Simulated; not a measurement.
# Ba8Zr8SiO23: results and run times by method

The system is a supercell of composition Ba8Zr8SiO23. A run at the HSE06 level (40 atoms, 1×1×1 k mesh) needed 14 s, on one NVIDIA H100 GPU and 2 threads of an AMD EPYC 7R13 (Zen 3). Every run below took under a minute.

Cell: 40 atoms, edges of 8.362 Å, angles of 90°, 14.62 Å³ per atom. Single points with forces, populations and analysis of states, run with an electronic-structure code. Settings: no spin polarisation.

| Method | Basis | k mesh | Gap (eV) | Largest force (eV/Å) | Wall time | Hardware | Notes |
| --- | --- | --- | --- | --- | --- | --- | --- |
| PBE | PAW, 420 eV | 1×1×1 shifted | 1.28 | 0.177 | 26 s | 2 threads, AMD EPYC 7R13 (Zen 3) | symmetry off |
| r²SCAN | PAW, 500 eV | 1×1×1 shifted | 1.51 | 0.246 | 44 s | 2 threads, AMD EPYC 7R13 (Zen 3) | symmetry off |
| HSE06 | PAW, 420 eV | 1×1×1 | 1.39 | 1.034 | 14 s | 1 × NVIDIA H100 + 2 threads, AMD EPYC 7R13 (Zen 3) |  |

No ratio to PBE is drawn for r²SCAN or HSE06, since the runs differ in hardware or settings.

The HSE06 run was launched with `dft run in.yaml --threads 2 --pin off --max-ram 20900MiB --runs-dir r --events-out ev --progress --plain --backend cuda --devices 0, --max-vram 18GiB`.

Times are wall-clock times, each measured once on a host shared with other jobs, which makes it rough. Other jobs may have used the GPU too. The program was a development build of December 2026, and later builds may differ in speed. Gaps lie between the cell's highest filled and lowest empty level on the k mesh. The 1×1×1 mesh is coarse, and a denser one would cost more. Results belong to these settings; their convergence is not shown here.
